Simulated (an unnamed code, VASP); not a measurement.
# Mg6Sn2Si: results and run times by method

The system is a crystal of composition Mg6Sn2Si. A relaxation of cell and atoms at the r²SCAN+rVV10 level (9 atoms, 6×6×6 k mesh) needed 68 s in the unnamed code, on 4 threads of an Intel Xeon Platinum 8488C (Sapphire Rapids).

Starting cell: 9 atoms, space group P-62m, edges of 7.470, 7.470 and 4.084 Å, angles of 90°, 90° and 120°, 21.93 Å³ per atom. Relaxation of cell and atoms, run with the unnamed code. Further output: fields on a grid. Settings: plane waves to 500 eV with PAW; a 6×6×6 k mesh; no spin polarisation. r²SCAN+rVV10 took 68 s on 4 threads of an Intel Xeon Platinum 8488C (Sapphire Rapids). Result: relaxed volume 21.95 Å³/atom, no gap.

The cell is the same as at the start above. Single point with forces and stress, computed with VASP 6.6.1. Settings: plane waves to 600 eV with PAW (Mg, Si, Sn_d); a 6×6×6 k mesh; no spin polarisation; PBEsol, with 1 MPI rank on an Intel Xeon. Result: no gap, pressure −0.1 GPa.

The r²SCAN+rVV10 run was launched with `dft run input.yaml --threads 4 --pin off --max-ram 4608MiB --backend cpu --events-out ev --progress --plain --runs-dir out`.

Each time is the wall time of a single run on a host shared with other jobs, which makes it rough. The times of the unnamed code are those of a development build of December 2026. Results belong to these settings; their convergence is not shown here.
